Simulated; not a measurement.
# C6H18IN3Zr at 11 levels of theory: results, times and hardware

C6H18IN3Zr has 29 atoms, and is taken here as neutral and with spin multiplicity 1. A run at the CCSD(T)/def2-TZVPP level (637 basis functions) took 3.5 min, on one NVIDIA H100 GPU and 11 threads of an AMD EPYC 7R13 (Zen 3). Every run below took under five minutes.

Neighbour distances include: Zr–I 2.80 Å, Zr–N 2.02 Å, Zr–C 2.90 Å, C–N 1.44 to 1.45 Å. Single points, computed with an electronic-structure code. Settings: core potential. Hardware for each run: one NVIDIA H100 GPU and 11 threads of an AMD EPYC 7R13 (Zen 3).

| Method | Basis | Energy (hartree) | Correlation energy (hartree) | HOMO–LUMO gap (eV) | Dipole (D) | Wall time | Notes |
| --- | --- | --- | --- | --- | --- | --- | --- |
| LDA | def2-TZVPP (637 functions) | −744.68992 | – | 4.05 | – | 3.2 s |  |
| revPBE-D4 | def2-TZVPP (637 functions) | −748.84356 | – | 4.14 | – | 2.9 s |  |
| B97M-V | def2-TZVPP (637 functions) | −748.79202 | – | 4.60 | – | 3.9 s |  |
| r²SCAN-D4 | def2-TZVPP (637 functions) | −748.72448 | – | 4.52 | 4.09 | 3.5 s | also forces |
| HSE06-D4 | def2-TZVPP (637 functions) | −748.32506 | – | 5.37 | – | 3.4 s |  |
| PBE0-D4 | def2-TZVPP (637 functions) | −748.35277 | – | 6.14 | – | 2.4 s |  |
| r²SCANh-D4 | def2-TZVPP (637 functions) | −748.68040 | – | 5.28 | – | 3.0 s |  |
| PBE-QIDH | def2-TZVPP (637 functions) | −748.07022 | – | – | – | 5.5 s | 13 frozen orbitals |
| MP2 | def2-QZVPP (1216 functions) | −747.45412 | −2.89834 | – | – | 8.5 s | 13 frozen orbitals |
| RPA@PBE | def2-TZVPP (637 functions) | −748.35082 | −3.95685 | – | – | 6.0 s | 13 frozen orbitals |
| CCSD(T) | def2-TZVPP (637 functions) | −747.24538 | −2.71369 | – | – | 3.5 min | 13 frozen orbitals |

No ratio to LDA/def2-TZVPP is drawn for the higher levels, because of different settings or a GPU on a shared host.

The CCSD(T)/def2-TZVPP run was launched with `dft run in.yaml --threads 11 --pin off --events-out ev --progress --plain --max-ram 174080MiB --backend cuda --devices 0, --max-vram 75GiB`.

Each time is the wall time of a single run on a host shared with other jobs, which makes it rough. The program was a development build of December 2026, and later builds may differ in speed. Unless noted, its times include a search for a lower state from other starts. Results belong to these settings; their convergence is not shown here.
